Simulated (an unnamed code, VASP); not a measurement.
# How long does HSE06 take for Ag2ClF?

The system is a crystal of composition Ag2ClF. A run at the HSE06 level (4 atoms, 4×4×4 k mesh) took 2.0 h in VASP, with 1 MPI rank on an AMD EPYC (Zen 5).

Cell: 4 atoms, space group R-3m, edges of 5.782 Å, angles of 39.3°, 17.43 Å³ per atom. Single points with forces and stress, run with VASP 6.6.1. Settings: plane waves to 520 eV with PAW (Ag, Cl, F); no spin polarisation.

| Method | k mesh | Gap (eV) | Pressure (GPa) | Largest force (eV/Å) | Wall time | Hardware |
| --- | --- | --- | --- | --- | --- | --- |
| PBE | 3×3×3 | none | 2.5 | 0.080 | 33 s | 1 MPI rank, Intel Xeon Platinum 8259CL (Cascade Lake) |
| r²SCAN | 6×6×6 | 0.31 | 0.0 | 0.002 | 4.0 min | 1 MPI rank, Intel Xeon 6975P-C (Granite Rapids) |
| HSE06 | 4×4×4 | 1.40 | 2.0 | 0.178 | 2.0 h | 1 MPI rank, AMD EPYC (Zen 5) |

No ratio to PBE is drawn for r²SCAN or HSE06, since the runs differ in hardware and settings. The times of r²SCAN and HSE06 include a first step with PBE, which took 46 s and 38 s.

The cell is the same as above. Single points with bands on a path, computed with the unnamed code. Settings: no spin polarisation.

| Method | Basis | k mesh | Gap (eV) | Pressure (GPa) | Largest force (eV/Å) | Notes |
| --- | --- | --- | --- | --- | --- | --- |
| PBE | PAW, 420 eV | 8×8×8 | none | 2.8 | 0.118 | also forces and stress |
| r²SCAN | PAW, 500 eV | 8×8×8 | 0.37 | 0.0 | 0.003 | also forces and stress |
| HSE06 | PAW, 420 eV | 6×6×6 | 1.43 | – | – | also Wannier functions |

No ratio to PBE is drawn for r²SCAN or HSE06, since the runs differ in hardware or settings.

Each step of the HSE06 (VASP) run was launched with `mpirun -np 1 vasp_std > vasp.out`.

Times are wall-clock times, each measured once on a host shared with other jobs, which makes it rough. The unnamed code was a development build of December 2026. Gaps are read on the k mesh, which can miss the band edges. The 3×3×3 mesh is coarse, and a denser one would cost more. Results belong to these settings; their convergence is not shown here.
